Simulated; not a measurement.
# C5H6Cl2: results and run times by method

C5H6Cl2 (SMILES ClC(Cl)=C1CCC1) has 13 atoms, and is taken here as neutral and with spin multiplicity 1. A run at the r²SCAN-D4/def2-SVP level (136 basis functions) took 2.0 s, on 4 threads of an Arm Neoverse V1. Every run below took under ten seconds.

Neighbour distances: C–Cl 1.73 Å, C–C 1.32 to 1.54 Å, C–H 1.09 Å. Single points, run with an electronic-structure code. Hardware for each run: 4 threads of an Arm Neoverse V1.
- r²SCAN-D4 (def2-SVP, 136 functions; no search from other starts): 2.0 s; energy −1113.88638 hartree
- HF (STO-3G, 49 functions): 0.18 s; energy −1099.63273 hartree

No ratio is drawn from the two times, since the runs differ in settings.

The r²SCAN-D4/def2-SVP run was launched with `dft run input.yaml --threads 4 --pin off --max-ram 7830MiB --events-out events.jsonl --progress --plain --runs-dir runs`.

Each time is the wall time of a single run on a host shared with other jobs, which makes it rough. The program was a development build of December 2026, and later builds may differ in speed. Unless noted, its times include a search for a lower state from other starts. The results hold for the settings shown, and need not be converged.
